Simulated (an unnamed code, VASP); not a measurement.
# How long does r²SCAN take for Ca3TiN3?

The system is a crystal of composition Ca3TiN3. A run at the r²SCAN level (7 atoms, 10×10×4 k mesh) took 52 min in VASP, with 1 MPI rank on an Intel Xeon.

Starting cell: 7 atoms, space group P4/mmm, edges of 4.526, 4.526 and 6.728 Å, angles of 90°, 19.69 Å³ per atom. Relaxation of cell and atoms, computed with the unnamed code. Further output: populations. Settings: plane waves to 420 eV with PAW; a 3×3×2 k mesh; spin-polarised; PBE. Result: relaxed volume 21.72 Å³/atom, no gap, net moment 2.58 μB.

Another cell: 7 atoms, space group P4/mmm, edges of 3.487, 3.487 and 9.510 Å, angles of 90°, 16.52 Å³ per atom. Single point with forces, stress and populations, run with VASP 6.6.1. Settings: plane waves to 660 eV with PAW (Ca_sv, N, Ti_sv); a 10×10×4 k mesh; spin-polarised. r²SCAN took 52 min with 1 MPI rank on an Intel Xeon. Result: no gap, pressure −0.7 GPa, largest force 0.157 eV/Å.

The time of r²SCAN includes a first step with PBE, which took 15 min.

Each step of the r²SCAN run was launched with `mpirun -np 1 vasp_std > vasp.out`.

Times are wall-clock times, each measured once on a shared host, where other jobs can slow it. The 3×3×2 mesh is coarse, and a denser one would cost more. Results belong to these settings; their convergence is not shown here.
